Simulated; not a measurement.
The cost of calculations on BSiH3OF

BSiH3OF has 7 atoms, and is taken here with a charge of −1 and with spin multiplicity 1. A run at the CCSD(T)/def2-TZVPPD level (216 basis functions) took 1.9 min, on 2 threads of an Arm Neoverse V2. Every run below took under five minutes.

Neighbour distances include: Si–F 1.68 Å, Si–O 1.78 Å, B–O 1.32 Å, Si–H 1.56 Å. Single points, run with an electronic-structure code. Settings: def2-TZVPPD (216 functions). Hardware for each run: 2 threads of an Arm Neoverse V2.

Method     Energy (hartree)  Correlation energy (hartree)  HOMO–LUMO gap (eV)  Wall time  Notes
PBE-D4     −491.08804        –                             –                   2.8 s
r²SCAN-D4  −491.32960        –                             –                   6.0 s
B3LYP-D4   −491.49672        –                             –                   4.7 s
PBE0-D4    −491.11774        –                             3.82                3.9 s
ωB97M-V    −491.37608        –                             –                   13 s
CCSD(T)    −490.66515        −0.77652                      –                   1.9 min    8 frozen orbitals

With matching settings and hardware, r²SCAN-D4 took about 2.2 times as long as PBE-D4, ωB97M-V about 4.7 times and CCSD(T) about 42 times.

The CCSD(T) run was launched with:
    dft run in.yaml --threads 2 --pin off --events-out ev --progress --plain --max-ram 4352MiB

Times are wall-clock times, each measured once on a shared host, where other jobs can slow it. The times of the program are those of a development build of December 2026. Unless noted, its times include a search for a lower state from other starts. Results belong to these settings; their convergence is not shown here.
